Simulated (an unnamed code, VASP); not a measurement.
# La8Ga7O24 at 2 levels of theory: results, times and hardware

The system is a supercell of composition La8Ga7O24. A run at the HSE06 level (39 atoms, 1×1×1 shifted k mesh) finished in 2.2 min in the unnamed code, on one NVIDIA H100 GPU and 2 threads of an AMD EPYC 7R13 (Zen 3).

Cell: 39 atoms, edges of 7.729 Å, angles of 90°, 11.84 Å³ per atom. Single point with forces, populations and analysis of states, computed with the unnamed code. Settings: plane waves to 420 eV with PAW; a 1×1×1 shifted k mesh; spin-polarised; symmetry off. HSE06 took 2.2 min on one NVIDIA H100 GPU and 2 threads of an AMD EPYC 7R13 (Zen 3). Result: gap 0.58 eV, largest force 0.912 eV/Å, net moment 3.00 μB.

At one k point in this cell, the results of HSE06 may be off. The forces show that the atoms are well away from equilibrium.

Cell: 39 atoms, edges of 7.729 Å, angles of 90°, 11.84 Å³ per atom. Its atoms' positions may differ from those above. Single point with forces, stress and populations, run with VASP 6.6.1. Settings: plane waves to 520 eV with PAW (Ga_d, La, O); a 1×1×1 shifted k mesh; spin-polarised; symmetry off; total moment held. PBEsol result: pressure 2.8 GPa, largest force 0.170 eV/Å, net moment 1.00 μB.

The HSE06 run was launched with `dft run in.yaml --threads 2 --pin off --max-ram 19000MiB --runs-dir r --events-out ev --progress --plain --backend cuda --devices 0, --max-vram 18GiB`.

Each time is the wall time of a single run on a shared host, where other jobs can slow it. Other jobs may have used the GPU too. The times of the unnamed code are those of a development build of December 2026. With spin, its times can include a search for a lower state. Gaps lie between the cell's highest filled and lowest empty level on the k mesh. The 1×1×1 mesh is coarse, and a denser one would cost more. The results hold for the settings shown, and need not be converged.
